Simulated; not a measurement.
Sn9O: results and run times by method

Sn9O has 10 atoms, and is taken here as neutral and with spin multiplicity 1. A run at the PBE0-D4/def2-SVP level (248 basis functions) needed 8.0 s, on 4 threads of an AMD EPYC 9R45 (Zen 5), building on an earlier run. Every run below took under ten seconds.

Neighbour distances: Sn–Sn 2.88 to 3.47 Å, Sn–O 2.15 to 2.21 Å. Single points, run with an electronic-structure code. Settings: def2-SVP (248 functions); no search from other starts; core potential; started from an earlier run. Hardware for each run: 4 threads of an AMD EPYC 9R45 (Zen 5).

Method     Energy (hartree)  HOMO–LUMO gap (eV)  Dipole (D)  Wall time  Notes
PBE-D4     −2004.23559       0.85                0.37        4.0 s      also forces
r²SCAN-D4  −2004.94781       0.98                –           7.0 s
PBE0-D4    −2004.26240       1.88                –           8.0 s

No ratio to PBE-D4 is drawn for r²SCAN-D4 or PBE0-D4, since the runs differ in settings.

The PBE0-D4 run was launched with:
    dft run in.yaml --threads 4 --pin off --events-out ev --progress --plain --max-ram 6963MiB

Each time is the wall time of a single run on a host shared with other jobs, which makes it rough. The program was a development build of December 2026, and later builds may differ in speed. The results hold for the settings shown, and need not be converged.
